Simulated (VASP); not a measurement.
# The cost of calculations on PrSb

The system is a crystal of composition PrSb. A run at the r²SCAN level (2 atoms, 9×9×10 k mesh) finished in 13 min in VASP, with 1 MPI rank on an Intel Xeon Platinum 8488C (Sapphire Rapids).

Cell: 2 atoms, space group P4/mmm, edges of 3.860, 3.860 and 3.187 Å, angles of 90°, 23.74 Å³ per atom. Single points with forces, stress and populations, run with VASP 6.6.1. Settings: spin-polarised.
- PBE+U (plane waves to 600 eV with PAW (Pr, Sb); 6×6×8 mesh; U = 6 eV on Pr): 3.1 min with 1 MPI rank on an Intel Xeon Platinum 8488C (Sapphire Rapids); no gap, pressure 19.5 GPa, net moment 2.23 μB
- PBEsol (plane waves to 520 eV with PAW (Pr, Sb); 11×11×13 mesh; also field gradients): 6.1 min with 1 MPI rank on an Intel Xeon Platinum 8488C (Sapphire Rapids); no gap, pressure 9.6 GPa, net moment 2.33 μB
- r²SCAN (plane waves to 800 eV with PAW (Pr, Sb); 9×9×10 mesh; also field gradients): 13 min with 1 MPI rank on an Intel Xeon Platinum 8488C (Sapphire Rapids); no gap, pressure 18.1 GPa, net moment 2.46 μB
- r²SCAN (plane waves to 800 eV with PAW (Pr, Sb); 11×11×13 mesh; also field gradients): 9.2 min with 4 MPI ranks on an Intel Xeon Platinum 8375C (Ice Lake); no gap, pressure 18.0 GPa, net moment 2.46 μB

No ratio to PBE+U is drawn for r²SCAN (9×9×10 mesh) or r²SCAN (11×11×13 mesh), since the runs differ in hardware or settings. The times of r²SCAN (9×9×10 mesh) and r²SCAN (11×11×13 mesh) include a first step with PBE, which took 3.4 min and 2.9 min. A busy host probably lengthened the run of PBEsol.

Each step of the r²SCAN (9×9×10 mesh) run was launched with `mpirun -np 1 vasp_std > vasp.out`.

Times are wall-clock times, each measured once on a shared host, where other jobs can slow it. Some runs may not have reached the lowest state. Results belong to these settings; their convergence is not shown here.
